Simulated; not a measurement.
# How long does HSE06 take for Sn13Ge3C16?

The system is a periodic cell of composition Sn13Ge3C16. A run at the HSE06 level (64 atoms, 1×1×1 k mesh) needed 21 s, on one NVIDIA GB300 GPU and 8 threads of an Arm Neoverse V2. Every run below took under a minute.

Cell: 64 atoms, space group P1, edges of 9.891 Å, angles of 90°, 15.12 Å³ per atom. Single point with forces, populations and analysis of states, computed with an electronic-structure code. Settings: plane waves to 420 eV with PAW; a 1×1×1 k mesh; no spin polarisation. HSE06 took 21 s on one NVIDIA GB300 GPU and 8 threads of an Arm Neoverse V2. Result: largest force 0.184 eV/Å.

At one k point in this cell, the results of HSE06 may be off.

Starting cell: 64 atoms, space group P1, edges of 9.890 Å, angles of 90°, 15.11 Å³ per atom. Relaxation of the atoms and part of the cell, run with an electronic-structure code. Further output: populations. Settings: plane waves to 420 eV with PAW; a 1×1×1 shifted k mesh; no spin polarisation; symmetry off. PBEsol took 7.1 s on one NVIDIA GB300 GPU and 8 threads of an Arm Neoverse V2. Result: relaxed volume 15.12 Å³/atom, gap 2.06 eV.

The HSE06 run was launched with `dft run in.yaml --threads 8 --pin off --max-ram 118750MiB --runs-dir r --events-out ev --progress --plain --backend cuda --devices 0,`.

Times are wall-clock times, each measured once on a shared host, where other jobs can slow it. Other jobs may have used the GPU too. The program was a development build of December 2026, and later builds may differ in speed. Gaps are read on the k mesh, which can miss the band edges. The results hold for the settings shown, and need not be converged.
